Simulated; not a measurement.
# How long does r²SCAN take for GeSi2HF2?

GeSi2HF2 (SMILES F[SiH+][Si]#[Ge][F]) has 6 atoms, and is taken here with a charge of +1 and with spin multiplicity 1. A run at the r²SCAN-D4/def2-SVP level (101 basis functions) finished in 9.4 s, on 1 thread of an Intel Xeon at 2.5 GHz (Skylake/Cascade Lake).

Neighbour distances include: Ge–Si 2.72 Å, Ge–F 1.78 Å, Si–Si 2.29 Å, Si–F 1.68 Å. Single points, run with an electronic-structure code. Hardware for each run: 1 thread of an Intel Xeon at 2.5 GHz (Skylake/Cascade Lake).
- r²SCAN-D4 (def2-SVP, 101 functions; no search from other starts): 9.4 s; energy −2855.23474 hartree, HOMO–LUMO gap 1.03 eV
- HF (STO-3G, 47 functions): 4.2 s; energy −2819.33241 hartree

No cost ratio is given, since the runs differ in settings. A busy host probably lengthened the runs of r²SCAN-D4/def2-SVP and HF/STO-3G.

The r²SCAN-D4/def2-SVP run was launched with `dft run input.yaml --threads 1 --pin off --max-ram 2610MiB --events-out events.jsonl --progress --plain --runs-dir runs`.

Each time is the wall time of a single run on a shared host, where other jobs can slow it. The times of the program are those of a development build of December 2026. Unless noted, its times include a search for a lower state from other starts. The results hold for the settings shown, and need not be converged.
